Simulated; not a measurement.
# The cost of calculations on C6H12F3NO2

C6H12F3NO2 (SMILES C[N+](C)(C)C.O=C([O-])C(F)(F)F) has 24 atoms, and is taken here as neutral and with spin multiplicity 1. A run at the MP2/def2-SVP level (228 basis functions) took 7.5 s, on 6 threads of an Arm Neoverse N1, building on an earlier run. Every run below took under a minute.

Neighbour distances include: C–F 1.33 to 1.34 Å, C–O 1.24 to 1.25 Å, C–N 1.48 to 1.49 Å, C–C 1.55 Å. No bond of normal length joins C4H12N and C2F3O2, which come within 1.85 Å. Single points, run with an electronic-structure code. Settings: no search from other starts. Each run used 6 threads of an Arm Neoverse N1.

| Method | Basis | Energy (hartree) | Correlation energy (hartree) | HOMO–LUMO gap (eV) | Dipole (D) | Wall time | Notes |
| --- | --- | --- | --- | --- | --- | --- | --- |
| PBE-D4 | def2-TZVP (444 functions) | −740.08572 | – | 3.83 | – | 10 s | started from an earlier run |
| revPBE-D4 | def2-TZVP (444 functions) | −740.70308 | – | 3.83 | – | 9.5 s | started from an earlier run |
| r²SCAN-D4 | def2-TZVP (444 functions) | −740.52581 | – | 4.75 | 13.05 | 22 s | started from an earlier run; also forces |
| HF | 6-31G (132 functions) | −736.35822 | – | 14.55 | – | 1.9 s |  |
| B3LYP-D4 | 6-31G (132 functions) | −740.38362 | – | 6.40 | – | 4.0 s |  |
| PBE0-D4 | def2-TZVP (444 functions) | −740.10884 | – | 6.32 | 13.13 | 33 s | started from an earlier run; also forces |
| r²SCANh-D4 | def2-TZVP (444 functions) | −740.48554 | – | 5.65 | – | 30 s | started from an earlier run |
| MP2 | def2-SVP (228 functions) | −738.02039 | −1.93233 | – | – | 7.5 s | 12 frozen orbitals; started from an earlier run |

On like hardware and at like settings, B3LYP-D4/6-31G took about 2.1 times as long as HF/6-31G. No ratio to HF/6-31G is drawn for PBE0-D4/def2-TZVP, r²SCANh-D4/def2-TZVP or MP2/def2-SVP, since the runs differ in settings.

The MP2/def2-SVP run was launched with `dft run in.yaml --threads 6 --pin off --events-out ev --progress --plain --max-ram 7833MiB`.

Times are wall-clock times, each measured once on a host shared with other jobs, which makes it rough. The times of the program are those of a development build of December 2026. Results belong to these settings; their convergence is not shown here.
